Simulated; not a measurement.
# Timings for C4H10GaN: r²SCAN, CCSD(T) and more

C4H10GaN (SMILES [CH3][GaH][NH]C1CC1) has 16 atoms, and is taken here as neutral and with spin multiplicity 1. A run at the CCSD(T)/def2-SVP level (152 basis functions) needed 41 s, on 4 threads of an Arm Neoverse V1.

Neighbour distances include: Ga–N 1.83 Å, Ga–C 1.96 Å, C–N 1.43 Å, C–C 1.51 Å. Single points, computed with an electronic-structure code. Each run used 4 threads of an Arm Neoverse V1.
- MP2 (def2-TZVPP, 343 functions; 14 frozen orbitals): 9.3 s; energy −2136.17455 hartree, correlation energy −1.13193 hartree
- CCSD(T) (def2-SVP, 152 functions; 14 frozen orbitals): 41 s; energy −2135.59619 hartree, correlation energy −1.03455 hartree

No cost ratio is given, since the runs differ in settings.

Another geometry was used too. Neighbour distances include: Ga–N 1.83 Å, Ga–C 2.02 Å, C–N 1.44 Å, C–C 1.50 Å. Single point, run with an electronic-structure code. Settings: def2-SVP (152 functions); no search from other starts. r²SCAN-D4 took 2.3 s on 4 threads of an Arm Neoverse V1. Result: energy −2137.48349 hartree.

The CCSD(T)/def2-SVP run was launched with `dft run input.yaml --threads 4 --pin off --max-ram 7830MiB --events-out events.jsonl --progress --plain --runs-dir runs`.

Each time is the wall time of a single run on a host shared with other jobs, which makes it rough. The times of the program are those of a development build of December 2026. Unless noted, its times include a search for a lower state from other starts. Results belong to these settings; their convergence is not shown here.
